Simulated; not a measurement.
The cost of calculations on C2H2LiP

C2H2LiP has 6 atoms, and is taken here as neutral and with spin multiplicity 1. A run at the r²SCAN-D4/def2-SVP level (65 basis functions) finished in 1.3 s, on 2 threads of an Arm Neoverse V1.

Neighbour distances include: C–P 1.87 to 1.89 Å, Li–P 2.29 Å, C–C 1.30 Å, Li–C 2.39 Å. Single points, computed with an electronic-structure code. Hardware for each run: 2 threads of an Arm Neoverse V1.

Method     Basis                    Energy (hartree)  Wall time  Notes
r²SCAN-D4  def2-SVP (65 functions)  −425.91291        1.3 s      no search from other starts
HF         STO-3G (26 functions)    −420.04788        0.10 s

No ratio is drawn from the two times, since the runs differ in settings.

The r²SCAN-D4/def2-SVP run was launched with:
    dft run input.yaml --threads 2 --pin off --max-ram 4350MiB --events-out events.jsonl --progress --plain --runs-dir runs

Each time is the wall time of a single run on a host shared with other jobs, which makes it rough. The times of the program are those of a development build of December 2026. Unless noted, its times include a search for a lower state from other starts. Results belong to these settings; their convergence is not shown here.
